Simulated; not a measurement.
# Timings for C5H8N2: r²SCAN, CCSD(T) and more

C5H8N2 (SMILES Cc1nc[nH]c1C) has 15 atoms, and is taken here as neutral and with spin multiplicity 1. A run at the CCSD(T)/def2-SVP level (138 basis functions) finished in 19 s, on 2 threads of an AMD EPYC 9R45 (Zen 5). Every run below took under a minute.

Neighbour distances: C–N 1.31 to 1.39 Å, C–C 1.39 to 1.50 Å, N–H 1.01 Å, C–H 1.09 to 1.10 Å. Single points, computed with an electronic-structure code. Each one ran with 2 threads of an AMD EPYC 9R45 (Zen 5).

| Method | Basis | Energy (hartree) | Correlation energy (hartree) | Wall time | Notes |
| --- | --- | --- | --- | --- | --- |
| MP2 | def2-TZVPP (329 functions) | −304.23800 | −1.23030 | 7.8 s | 7 frozen orbitals |
| CCSD(T) | def2-SVP (138 functions) | −303.76978 | −1.09683 | 19 s | 7 frozen orbitals |

No cost ratio is given, since the runs differ in settings.

Another geometry was used too. Neighbour distances: C–N 1.30 to 1.37 Å, C–C 1.37 to 1.49 Å, N–H 1.01 Å, C–H 1.07 to 1.09 Å. Single point, computed with an electronic-structure code. Settings: def2-SVP (138 functions); no search from other starts. r²SCAN-D4 took 1.5 s on 2 threads of an AMD EPYC 9R45 (Zen 5). Result: energy −304.45791 hartree, HOMO–LUMO gap 5.34 eV.

The CCSD(T)/def2-SVP run was launched with `dft run input.yaml --threads 2 --pin off --max-ram 5220MiB --events-out events.jsonl --progress --plain --runs-dir runs`.

Times are wall-clock times, each measured once on a shared host, where other jobs can slow it. The program was a development build of December 2026, and later builds may differ in speed. Unless noted, its times include a search for a lower state from other starts. The results hold for the settings shown, and need not be converged.
